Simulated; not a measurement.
The cost of calculations on Na64S32

The system is a supercell of composition Na64S32. A run at the HSE06 level (96 atoms, 1×1×1 shifted k mesh) took 44 s, on one NVIDIA GB200 GPU and 8 threads of an Arm Neoverse V2. Every run below took under a minute.

Cell: 96 atoms, edges of 13.000 Å, angles of 90°, 22.89 Å³ per atom. Single point with forces, populations and analysis of states, run with an electronic-structure code. Settings: plane waves to 420 eV with PAW; a 1×1×1 shifted k mesh; no spin polarisation; symmetry off. HSE06 took 44 s on one NVIDIA GB200 GPU and 8 threads of an Arm Neoverse V2. Result: gap 2.23 eV, largest force 0.282 eV/Å.

Starting cell: 96 atoms, edges of 13.000 Å, angles of 90°, 22.89 Å³ per atom. Its atoms' positions may differ from those above. Relaxation of the atoms, run with an electronic-structure code. Further output: populations. Settings: plane waves to 420 eV with PAW; a 1×1×1 shifted k mesh; no spin polarisation; symmetry off. PBEsol took 15 s on one NVIDIA GB200 GPU and 8 threads of an Arm Neoverse V2. Result: gap 1.64 eV.

The HSE06 run was launched with:
    dft run in.yaml --threads 8 --pin off --max-ram 118750MiB --runs-dir r --events-out ev --progress --plain --backend cuda --devices 0, --max-vram 170GiB

Times are wall-clock times, each measured once on a host shared with other jobs, which makes it rough. Other jobs may have used the GPU too. The program was a development build of December 2026, and later builds may differ in speed. Gaps lie between the cell's highest filled and lowest empty level on the k mesh. Results belong to these settings; their convergence is not shown here.
